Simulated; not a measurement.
Timings for CH9NOSi2: PBE, CCSD(T) and more

CH9NOSi2 (SMILES C[SiH2]O[SiH2]N) has 14 atoms, and is taken here as neutral and with spin multiplicity 1. A run at the CCSD(T)/def2-TZVPP level (303 basis functions) finished in 12 min, on 4 threads of an Arm Neoverse V2.

Neighbour distances include: Si–O 1.64 Å, Si–N 1.71 Å, Si–C 1.86 Å, Si–H 1.48 to 1.49 Å. Single points, computed with an electronic-structure code. Each run used 4 threads of an Arm Neoverse V2.

Method     Basis                       Energy (hartree)  Correlation energy (hartree)  HOMO–LUMO gap (eV)  Dipole (D)  Wall time  Notes
PBE-D4     def2-TZVPP (303 functions)  −752.19830        –                             5.99                1.12        2.8 s      also forces
r²SCAN-D4  def2-TZVPP (303 functions)  −752.56701        –                             6.78                1.13        5.5 s      also forces
B3LYP-D4   def2-TZVPP (303 functions)  −752.78157        –                             7.73                1.13        5.5 s      also forces
PBE0-D4    def2-TZVPP (303 functions)  −752.27436        –                             8.27                –           3.2 s
ωB97X-V    def2-TZVPP (303 functions)  −752.56737        –                             12.65               –           9.0 s
B2PLYP     def2-TZVPP (303 functions)  −752.33962        –                             –                   –           6.0 s      13 frozen orbitals
MP2        def2-QZVPP (581 functions)  −751.50259        −0.94133                      –                   –           29 s       13 frozen orbitals
CCSD(T)    def2-TZVPP (303 functions)  −751.49662        −0.96323                      –                   –           12 min     13 frozen orbitals

At the same numerical settings on the same kind of machine, r²SCAN-D4/def2-TZVPP took about 2.0 times as long as PBE-D4/def2-TZVPP, and B3LYP-D4/def2-TZVPP about 2.0 times. No ratio to PBE-D4/def2-TZVPP is drawn for the other higher levels, since the runs differ in settings.

The CCSD(T)/def2-TZVPP run was launched with:
    dft run in.yaml --threads 4 --pin off --events-out ev --progress --plain --max-ram 10444MiB

Times are wall-clock times, each measured once on a shared host, where other jobs can slow it. The times of the program are those of a development build of December 2026. Unless noted, its times include a search for a lower state from other starts. The results hold for the settings shown, and need not be converged.
